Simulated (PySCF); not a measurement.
What PBE and ωB97X cost for RbSiF4

RbSiF4 has 6 atoms, and is taken here with a charge of +1 and with spin multiplicity 1. A run at the ωB97X-D3(BJ)/def2-TZVP level (194 basis functions) needed 6.9 s in PySCF, on 1 thread of an Arm Neoverse V1. Every run below took under a minute.

Neighbour distances: Rb–F 2.76 Å, Si–F 1.58 to 1.62 Å. Single points, computed with PySCF 2.14.0 (with in-house routines). Settings: density fitting; core potential. Each one ran with 1 thread of an Arm Neoverse V1.

Method        Basis                      Energy (hartree)  HOMO–LUMO gap (eV)  Wall time
PBE-D3(BJ)    def2-TZVP (194 functions)  −712.74603        8.19                11 s
BHandHLYP     def2-SVPD (143 functions)  −712.49485        13.65               6.4 s
ωB97X-D3(BJ)  def2-TZVP (194 functions)  −713.33821        14.93               6.9 s

On like hardware and at like settings, ωB97X-D3(BJ)/def2-TZVP took about 0.62 times as long as PBE-D3(BJ)/def2-TZVP. A ratio under one can come from fewer iterations or a quieter host. No ratio to PBE-D3(BJ)/def2-TZVP is drawn for BHandHLYP/def2-SVPD, since the runs differ in settings.

Each time is the wall time of a single run on a shared host, where other jobs can slow it. Results belong to these settings; their convergence is not shown here.
